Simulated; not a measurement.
# Timings for SnGeSiH8: r²SCAN, CCSD(T) and more

SnGeSiH8 (SMILES [SiH3][GeH2][SnH3]) has 11 atoms, and is taken here as neutral and with spin multiplicity 1. A run at the CCSD(T)/def2-SVP level (116 basis functions) needed 8.4 s, on 2 threads of an Intel Xeon 6975P-C (Granite Rapids). Every run below took under ten seconds.

Neighbour distances include: Sn–Ge 2.63 Å, Ge–Si 2.39 Å, Sn–H 1.73 Å, Ge–H 1.56 Å. Single points, run with an electronic-structure code. Settings: core potential. Hardware for each run: 2 threads of an Intel Xeon 6975P-C (Granite Rapids).

| Method | Basis | Energy (hartree) | Correlation energy (hartree) | HOMO–LUMO gap (eV) | Dipole (D) | Wall time | Notes |
| --- | --- | --- | --- | --- | --- | --- | --- |
| PBE0 | def2-TZVPD (225 functions) | −2585.21278 | – | 6.99 | 0.26 | 6.0 s | also forces |
| MP2 | def2-TZVPP (252 functions) | −2583.03660 | −0.73206 | – | – | 4.5 s | 18 frozen orbitals |
| CCSD(T) | def2-SVP (116 functions) | −2582.45683 | −0.52962 | – | – | 8.4 s | 18 frozen orbitals |

No ratio to PBE0/def2-TZVPD is drawn for MP2/def2-TZVPP or CCSD(T)/def2-SVP, since the runs differ in settings.

Another geometry was used too. Neighbour distances include: Sn–Ge 2.58 Å, Ge–Si 2.35 Å, Sn–H 1.67 Å, Ge–H 1.51 Å. Single point, run with an electronic-structure code. Settings: def2-SVP (116 functions); no search from other starts; core potential. r²SCAN-D4 took 1.2 s on 2 threads of an Intel Xeon 6975P-C (Granite Rapids). Result: energy −2585.26430 hartree, HOMO–LUMO gap 6.11 eV.

The CCSD(T)/def2-SVP run was launched with `dft run input.yaml --threads 2 --pin off --max-ram 4350MiB --events-out events.jsonl --progress --plain --runs-dir runs`.

Times are wall-clock times, each measured once on a host shared with other jobs, which makes it rough. The program was a development build of December 2026, and later builds may differ in speed. Unless noted, its times include a search for a lower state from other starts. Results belong to these settings; their convergence is not shown here.
